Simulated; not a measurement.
# How long does CCSD(T) take for BSiH4S?

BSiH4S (SMILES [BH]S[SiH3]) has 7 atoms, and is taken here as neutral and with spin multiplicity 2. A run at the CCSD(T)/def2-TZVPP level (171 basis functions) took 2.1 min, on 2 threads of an Arm Neoverse N1. Every run below took under five minutes.

Neighbour distances: Si–S 2.17 Å, B–S 1.75 Å, Si–H 1.48 to 1.49 Å, B–H 1.19 Å. Single points, computed with an electronic-structure code. Settings: def2-TZVPP (171 functions); unrestricted. Each one ran with 2 threads of an Arm Neoverse N1.
- PBE-D4: 4.9 s; energy −714.55881 hartree
- r²SCAN-D4: 12 s; energy −714.85723 hartree
- B3LYP-D4: 7.5 s; energy −714.98175 hartree
- PBE0-D4: 7.5 s; energy −714.62984 hartree
- ωB97M-V: 24 s; energy −714.85494 hartree
- CCSD(T) (11 frozen orbitals): 2.1 min; energy −713.93074 hartree, correlation energy −0.44517 hartree

No ratio to PBE-D4 is drawn for the higher levels, because of different settings or searches for a lower state.

The CCSD(T) run was launched with `dft run in.yaml --threads 2 --pin off --events-out ev --progress --plain --max-ram 4352MiB`.

Times are wall-clock times, each measured once on a host shared with other jobs, which makes it rough. The program was a development build of December 2026, and later builds may differ in speed. Unless noted, its times include a search for a lower state from other starts. The results hold for the settings shown, and need not be converged.
